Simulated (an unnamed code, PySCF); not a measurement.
# What PBE and CCSDT(Q) cost for SiHOCl

SiHOCl has 4 atoms, and is taken here with a charge of +1 and with spin multiplicity 2. A run at the CCSDT(Q)/cc-pVDZ level (55 basis functions) finished in 6.0 s in the unnamed code, on one NVIDIA H100 GPU and 2 threads of an AMD EPYC 7R13 (Zen 3).

Neighbour distances: Si–Cl 2.06 Å, Si–O 1.65 Å, O–H 0.96 Å. Single points, run with the unnamed code. Settings: cc-pVDZ (55 functions); unrestricted.

| Method | Energy (hartree) | Correlation energy (hartree) | Wall time | Hardware | Notes |
| --- | --- | --- | --- | --- | --- |
| PBE | −824.81950 | – | 0.97 s | 1 thread, AMD EPYC 7R13 (Zen 3) |  |
| r²SCAN | −825.13780 | – | 2.8 s | 1 thread, AMD EPYC 7R13 (Zen 3) | also forces |
| HF | −823.61937 | – | 0.67 s | 1 thread, AMD EPYC 7R13 (Zen 3) |  |
| B3LYP | −825.25983 | – | 1.4 s | 1 thread, AMD EPYC 7R13 (Zen 3) |  |
| PBE0 | −824.87587 | – | 1.8 s | 1 thread, AMD EPYC 7R13 (Zen 3) | also forces |
| ωB97X-V | −825.07867 | – | 5.5 s | 1 thread, AMD EPYC 7R13 (Zen 3) |  |
| B2PLYP | −824.89913 | – | 2.3 s | 1 thread, AMD EPYC 7R13 (Zen 3) | 11 frozen orbitals |
| RPA@PBE | −824.20256 | −0.61957 | 1.6 s | 1 thread, AMD EPYC 7R13 (Zen 3) | 11 frozen orbitals |
| CCSD(T) | −824.03687 | −0.41750 | 9.0 s | 1 thread, AMD EPYC 7R13 (Zen 3) | 11 frozen orbitals; also forces |
| CCSDT(Q) | −824.03942 | −0.42004 | 6.0 s | 1 × NVIDIA H100 + 2 threads, AMD EPYC 7R13 (Zen 3) | 11 frozen orbitals |

No ratio to PBE is drawn for the higher levels, because of different hardware or settings or searches for a lower state. CCSDT(Q) lies 2.55 millihartree below CCSD(T).

Another geometry was used too. Neighbour distances: Si–Cl 2.11 Å, Si–O 1.64 Å, O–H 0.96 Å. Single points, run with PySCF 2.14.0. Settings: STO-3G (24 functions); unrestricted. Each one ran with 1 thread of an Arm Neoverse V1.

| Method | Energy (hartree) | Correlation energy (hartree) | Notes |
| --- | --- | --- | --- |
| PBE | −815.41259 | – |  |
| r²SCAN | −815.79853 | – |  |
| B3LYP | −815.83725 | – |  |
| B2PLYP | −815.46003 | – | 11 frozen orbitals |
| MP2 | −814.47693 | −0.08633 | 11 frozen orbitals |
| CISD | −814.49275 | −0.10215 | 11 frozen orbitals |
| CCSD(T) | −814.50419 | −0.11359 | 11 frozen orbitals |
| CCSDT | −814.50570 | −0.11509 | 11 frozen orbitals |

CCSDT lies 1.51 millihartree below CCSD(T).

The CCSDT(Q)/cc-pVDZ run was launched with `dft run in.yaml --threads 2 --pin off --events-out ev --progress --plain --max-ram 15360MiB --backend cuda --devices 0, --max-vram 18GiB`.

Each time is the wall time of a single run on a shared host, where other jobs can slow it. Other jobs may have used the GPU too. The unnamed code was a development build of December 2026, and later builds may differ in speed. Unless noted, its times include a search for a lower state from other starts. The results hold for the settings shown, and need not be converged.
